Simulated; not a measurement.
The cost of calculations on In32P31Cl

The system is a supercell of composition In32P31Cl with a charge of +2 per cell. A run at the HSE06 level (64 atoms, 1×1×1 shifted k mesh) took 1.7 min, on one NVIDIA H100 GPU and 4 threads of an AMD EPYC 7R13 (Zen 3).

Cell: 64 atoms, edges of 11.756 Å, angles of 90°, 25.39 Å³ per atom. Single points with forces, populations and analysis of states, computed with an electronic-structure code. Settings: a 1×1×1 shifted k mesh; no spin polarisation; symmetry off.

Method  Basis        Gap (eV)  Largest force (eV/Å)  Wall time  Hardware
LDA     PAW, 420 eV  1.44      0.027                 5.0 s      1 × NVIDIA H100 + 2 threads, AMD EPYC 7R13 (Zen 3)
PBE     PAW, 420 eV  1.62      0.035                 5.8 s      1 × NVIDIA H100 + 2 threads, AMD EPYC 7R13 (Zen 3)
r²SCAN  PAW, 500 eV  1.94      0.051                 35 s       1 × NVIDIA H100 + 4 threads, AMD EPYC 7R13 (Zen 3)
HSE06   PAW, 420 eV  2.36      0.088                 1.7 min    1 × NVIDIA H100 + 4 threads, AMD EPYC 7R13 (Zen 3)
PBE0    PAW, 420 eV  3.03      0.095                 71 s       1 × NVIDIA H100 + 2 threads, AMD EPYC 7R13 (Zen 3)

No ratio to PBE is drawn for r²SCAN, HSE06 or PBE0, because of different hardware or settings or a GPU on a shared host. The gap is 0.74 eV wider with HSE06 than with PBE.

The HSE06 run was launched with:
    dft run in.yaml --threads 4 --pin off --max-ram 61750MiB --runs-dir r --events-out ev --progress --plain --backend cuda --devices 0, --max-vram 37GiB

Each time is the wall time of a single run on a host shared with other jobs, which makes it rough. Other jobs may have used the GPU too. The times of the program are those of a development build of December 2026. Gaps lie between the cell's highest filled and lowest empty level on the k mesh. Results belong to these settings; their convergence is not shown here.
